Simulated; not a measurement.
# How long does RPA@PBE take for TiO2Cl2?

TiO2Cl2 has 5 atoms, and is taken here as neutral and with spin multiplicity 7, which need not be its ground state. A run at the RPA@PBE/def2-SVP level (95 basis functions) needed 65 s, on 1 thread of an AMD EPYC 7R13 (Zen 3).

Neighbour distances: Ti–Cl 2.37 Å, Ti–O 1.85 Å. Single points, run with an electronic-structure code. Settings: def2-SVP (95 functions); unrestricted. Each run used 1 thread of an AMD EPYC 7R13 (Zen 3).

| Method | Energy (hartree) | Correlation energy (hartree) | Dipole (D) | Wall time | Notes |
| --- | --- | --- | --- | --- | --- |
| PBE | −1918.82690 | – | – | 68 s |  |
| r²SCAN | −1919.42870 | – | 1.83 | 3.4 min | also forces |
| HF | −1916.50960 | – | – | 93 s |  |
| B3LYP | −1919.61296 | – | – | 38 s |  |
| BHLYP | −1919.47710 | – | – | 35 s |  |
| ωB97M-V | −1919.41190 | – | 2.74 | 4.5 min | also forces |
| B2PLYP | −1918.87958 | – | – | 66 s | 21 frozen orbitals |
| RPA@PBE | −1917.47382 | −1.13815 | – | 65 s | 21 frozen orbitals |

No ratio to PBE is drawn for the higher levels, because of different settings or searches for a lower state.

The RPA@PBE run was launched with `dft run in.yaml --threads 1 --pin off --events-out ev --progress --plain --max-ram 4096MiB --backend cpu`.

Each time is the wall time of a single run on a host shared with other jobs, which makes it rough. The times of the program are those of a development build of December 2026. Unless noted, its times include a search for a lower state from other starts. The results hold for the settings shown, and need not be converged.
